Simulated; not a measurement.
# The cost of calculations on Rh2TeO6

The system is a crystal of composition Rh2TeO6. A run at the r²SCAN level (18 atoms, 7×7×4 k mesh) took 86 s, on 1 thread of an Intel Xeon Platinum 8259CL (Cascade Lake). Every run below took under five minutes.

Cell: 18 atoms, space group P4_2/mnm, edges of 4.681, 4.681 and 9.553 Å, angles of 90°, 11.63 Å³ per atom. Single points with forces, stress, populations and field gradients, computed with an electronic-structure code. Settings: a 7×7×4 k mesh; no spin polarisation. Each one ran with 1 thread of an Intel Xeon Platinum 8259CL (Cascade Lake).
- PBE (plane waves to 420 eV with PAW; also fields on a grid): 48 s; no gap, pressure −2.5 GPa, largest force 0.273 eV/Å
- r²SCAN (plane waves to 500 eV with PAW): 86 s; no gap, pressure −10.9 GPa, largest force 0.556 eV/Å

No cost ratio is given, since the runs differ in settings.

The r²SCAN run was launched with `dft run input.yaml --threads 1 --pin off --max-ram 2560MiB --backend cpu --events-out ev --progress --plain --runs-dir out`.

Each time is the wall time of a single run on a shared host, where other jobs can slow it. The program was a development build of December 2026, and later builds may differ in speed. The results hold for the settings shown, and need not be converged.
